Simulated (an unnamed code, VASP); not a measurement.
# The cost of calculations on AlB17N18

The system is a supercell of composition AlB17N18 with a charge of +1 per cell. A run at the HSE06 level (36 atoms, 1×1×1 shifted k mesh) finished in 41 s in the unnamed code, on 8 threads of an Arm Neoverse V1, building on an earlier run.

Cell: 36 atoms, edges of 7.465, 7.465 and 6.495 Å, angles of 90°, 90° and 120°, 8.71 Å³ per atom. Single points with forces, computed with the unnamed code. Settings: a 1×1×1 shifted k mesh; spin-polarised; total moment held.

| Method | Basis | Gap (eV) | Largest force (eV/Å) | Net moment (μB) | Wall time | Hardware | Notes |
| --- | --- | --- | --- | --- | --- | --- | --- |
| LDA | PAW (an earlier set), 420 eV | 0.24 | 0.217 | 1.00 | 7.4 s | 1 × NVIDIA H100 + 2 threads, AMD EPYC 7R13 (Zen 3) |  |
| PBE | PAW (an earlier set), 550 eV | 0.26 | 0.021 | 1.00 | 8.1 s | 1 × NVIDIA H100 + 2 threads, AMD EPYC 7R13 (Zen 3) |  |
| r²SCAN | PAW (an earlier set), 500 eV | 0.30 | 0.195 | 1.00 | 6.5 s | 1 × NVIDIA H100 + 2 threads, AMD EPYC 7R13 (Zen 3) |  |
| HSE06 | PAW (an earlier set), 420 eV | 0.93 | 0.578 | 1.00 | 41 s | 8 threads, Arm Neoverse V1 | started from an earlier run; also populations, field gradients and analysis of states |
| HSE06 | PAW (an earlier set), 420 eV | 0.93 | 0.578 | 1.00 | 30 s | 1 × NVIDIA H100 + 2 threads, AMD EPYC 7R13 (Zen 3) | started from an earlier run; also populations, field gradients and analysis of states |

No ratio to PBE is drawn for r²SCAN, HSE06 (CPU) or HSE06 (GPU), since the runs differ in hardware or settings. The gap is 0.69 eV wider with HSE06 (CPU) than with LDA. At one k point in this cell, the results of HSE06 (CPU) and HSE06 (GPU) may be off.

The cell is the same as above. Single points with forces, stress and populations, run with VASP 6.6.1. Settings: spin-polarised; total moment held. Each one ran with 1 MPI rank on an AMD EPYC (Zen 5).

| Method | Basis | k mesh | Largest force (eV/Å) | Net moment (μB) | Notes |
| --- | --- | --- | --- | --- | --- |
| PBE | PAW (Al, B, N), 520 eV | 1×1×1 | 0.657 | 1.00 |  |
| r²SCAN | PAW (Al, B, N), 580 eV | 1×1×1 shifted | 0.269 | 1.00 | symmetry off |
| HSE06 | PAW (Al, B, N), 520 eV | 1×1×1 shifted | 0.545 | 1.00 | PRECFOCK = Fast; symmetry off; also field gradients |

The HSE06 (unnamed code, CPU) run was launched with `dft run input.yaml --threads 8 --pin off --max-ram 18841MiB --backend cpu --events-out ev --progress --plain --runs-dir out`.

Times are wall-clock times, each measured once on a shared host, where other jobs can slow it. Other jobs may have used the GPU too. The unnamed code was a development build of December 2026, and later builds may differ in speed. With spin, its times can include a search for a lower state. Gaps lie between the cell's highest filled and lowest empty level on the k mesh. The 1×1×1 mesh is coarse, and a denser one would cost more. The results hold for the settings shown, and need not be converged.
